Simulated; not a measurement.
# CH6GeOSe at 8 levels of theory: results, times and hardware

CH6GeOSe (SMILES C[O][GeH2][SeH]) has 10 atoms, and is taken here as neutral and with spin multiplicity 1. A run at the CCSD(T)/def2-TZVPP level (242 basis functions) finished in 5.0 s, on one NVIDIA H100 GPU and 2 threads of an AMD EPYC 7R13 (Zen 3). Every run below took under a minute.

Neighbour distances include: Ge–Se 2.36 Å, Ge–O 1.77 Å, C–O 1.41 Å, Se–H 1.47 Å. Single points, run with an electronic-structure code.

| Method | Basis | Energy (hartree) | Correlation energy (hartree) | HOMO–LUMO gap (eV) | Dipole (D) | Wall time | Hardware | Notes |
| --- | --- | --- | --- | --- | --- | --- | --- | --- |
| PBE-D4 | def2-TZVPP (242 functions) | −4594.76578 | – | 4.91 | 1.28 | 4.9 s | 2 threads, AMD EPYC 7R13 (Zen 3) | also forces |
| r²SCAN-D4 | def2-TZVPP (242 functions) | −4595.49606 | – | 5.46 | 1.37 | 9.0 s | 2 threads, AMD EPYC 7R13 (Zen 3) | also forces |
| B3LYP-D4 | def2-TZVPP (242 functions) | −4595.67702 | – | 6.42 | 1.35 | 12 s | 2 threads, AMD EPYC 7R13 (Zen 3) | also forces |
| PBE0-D4 | def2-TZVPP (242 functions) | −4594.90522 | – | 6.96 | – | 7.5 s | 2 threads, AMD EPYC 7R13 (Zen 3) |  |
| ωB97M-V | def2-TZVPP (242 functions) | −4595.26958 | – | 10.96 | 1.39 | 22 s | 2 threads, AMD EPYC 7R13 (Zen 3) | also forces |
| B2PLYP | def2-TZVPP (242 functions) | −4594.74012 | – | – | – | 13 s | 2 threads, AMD EPYC 7R13 (Zen 3) | 20 frozen orbitals |
| MP2 | def2-QZVPP (472 functions) | −4593.15956 | −1.54520 | – | – | 5.5 s | 1 × NVIDIA H100 + 2 threads, AMD EPYC 7R13 (Zen 3) | 20 frozen orbitals |
| CCSD(T) | def2-TZVPP (242 functions) | −4592.53057 | −1.01143 | – | – | 5.0 s | 1 × NVIDIA H100 + 2 threads, AMD EPYC 7R13 (Zen 3) | 20 frozen orbitals |

On like hardware and at like settings, r²SCAN-D4/def2-TZVPP took about 1.8 times as long as PBE-D4/def2-TZVPP, and ωB97M-V/def2-TZVPP about 4.4 times. No ratio to PBE-D4/def2-TZVPP is drawn for the other higher levels, because of different hardware or settings or possibly different loads on the hosts.

Neighbour distances at the start include: Ge–Se 2.34 Å, Ge–O 1.75 Å, C–O 1.41 Å, Se–H 1.44 Å. Geometry optimisation, run with an electronic-structure code. Settings: def2-TZVP (194 functions). PBE0-D4 took 29 s on one NVIDIA H100 GPU and 2 threads of an AMD EPYC 7R13 (Zen 3). Result: energy −4594.90386 hartree, dipole 0.39 D.

The CCSD(T)/def2-TZVPP run was launched with `dft run in.yaml --threads 2 --pin off --events-out ev --progress --plain --max-ram 32768MiB --backend cuda --devices 0, --max-vram 18GiB`.

Each time is the wall time of a single run on a host shared with other jobs, which makes it rough. Other jobs may have used the GPU too. The program was a development build of December 2026, and later builds may differ in speed. Unless noted, its times include a search for a lower state from other starts. The results hold for the settings shown, and need not be converged.
